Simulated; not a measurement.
How long does RPA@PBE take for AuGe6?

AuGe6 has 7 atoms, and is taken here with a charge of −1 and with spin multiplicity 1. A run at the RPA@PBE/def2-SVPD level (263 basis functions) took 24 s, on 4 threads of an Arm Neoverse V2, building on an earlier run.

Neighbour distances: Au–Ge 2.51 to 2.67 Å, Ge–Ge 2.55 to 2.95 Å. Single points, computed with an electronic-structure code. Settings: no search from other starts; core potential; started from an earlier run. Hardware for each run: 4 threads of an Arm Neoverse V2.

Method      Basis                      Energy (hartree)  Correlation energy (hartree)  HOMO–LUMO gap (eV)  Wall time  Notes
BLYP-D4     def2-SVP (224 functions)   −12596.82032      –                             1.12                6.0 s
PBE-D4      def2-SVP (224 functions)   −12594.66101      –                             1.14                8.0 s      also forces
r²SCAN-D4   def2-SVP (224 functions)   −12596.48943      –                             1.28                16 s
B3LYP-D4    def2-SVP (224 functions)   −12596.77289      –                             2.06                15 s
PBE0-D4     def2-SVP (224 functions)   −12594.89564      –                             2.32                20 s
r²SCAN0-D4  def2-SVP (224 functions)   −12596.29160      –                             2.40                24 s
RPA@PBE     def2-SVPD (263 functions)  −12587.81476      −2.41998                      –                   24 s       54 frozen orbitals

No ratio to PBE-D4/def2-SVP is drawn for the higher levels, since the runs differ in settings.

The RPA@PBE/def2-SVPD run was launched with:
    dft run in.yaml --threads 4 --pin off --events-out ev --progress --plain --max-ram 4787MiB

Times are wall-clock times, each measured once on a host shared with other jobs, which makes it rough. The program was a development build of December 2026, and later builds may differ in speed. Results belong to these settings; their convergence is not shown here.
